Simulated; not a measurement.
# How long does r²SCAN take for BN5H6?

BN5H6 (SMILES N#N.NB(N)N) has 12 atoms, and is taken here as neutral and with spin multiplicity 1. A run at the r²SCAN-D4/def2-SVP level (114 basis functions) took 1.2 s, on 2 threads of an Intel Xeon Platinum 8488C (Sapphire Rapids). Every run below took under ten seconds.

Neighbour distances: N–N 1.11 Å, B–N 1.41 to 1.43 Å, N–H 1.00 Å. No bond of normal length joins BN3H6 and N2, which come within 2.33 Å. Single points, run with an electronic-structure code. Each run used 2 threads of an Intel Xeon Platinum 8488C (Sapphire Rapids).

| Method | Basis | Energy (hartree) | Wall time | Notes |
| --- | --- | --- | --- | --- |
| r²SCAN-D4 | def2-SVP (114 functions) | −301.95225 | 1.2 s | no search from other starts |
| HF | STO-3G (36 functions) | −296.67712 | 0.16 s |  |

No cost ratio is given, since the runs differ in settings.

The r²SCAN-D4/def2-SVP run was launched with `dft run input.yaml --threads 2 --pin off --max-ram 4350MiB --events-out events.jsonl --progress --plain --runs-dir runs`.

Each time is the wall time of a single run on a host shared with other jobs, which makes it rough. The times of the program are those of a development build of December 2026. Unless noted, its times include a search for a lower state from other starts. The results hold for the settings shown, and need not be converged.
